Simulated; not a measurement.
LiAlSi2H3: results and run times by method

LiAlSi2H3 has 7 atoms, and is taken here with a charge of −1 and with spin multiplicity 1. A run at the r²SCAN-D4/def2-SVPD level (108 basis functions) finished in 6.6 s, on 2 threads of an Arm Neoverse V1.

Neighbour distances: Si–Si 2.20 Å, Al–Si 2.41 Å, Li–Si 2.65 Å, Li–H 1.34 Å. No bond of normal length joins LiAlSi2H, H and H, which come within 2.17 Å. Single points, computed with an electronic-structure code. Each one ran with 2 threads of an Arm Neoverse V1.

Method     Basis                      Energy (hartree)  Wall time  Notes
r²SCAN-D4  def2-SVPD (108 functions)  −830.20255        6.6 s      no search from other starts
HF         STO-3G (35 functions)      −818.83977        0.38 s

No cost ratio is given, since the runs differ in settings.

The r²SCAN-D4/def2-SVPD run was launched with:
    dft run input.yaml --threads 2 --pin off --max-ram 4350MiB --events-out events.jsonl --progress --plain --runs-dir runs

Each time is the wall time of a single run on a host shared with other jobs, which makes it rough. The times of the program are those of a development build of December 2026. Unless noted, its times include a search for a lower state from other starts. Results belong to these settings; their convergence is not shown here.
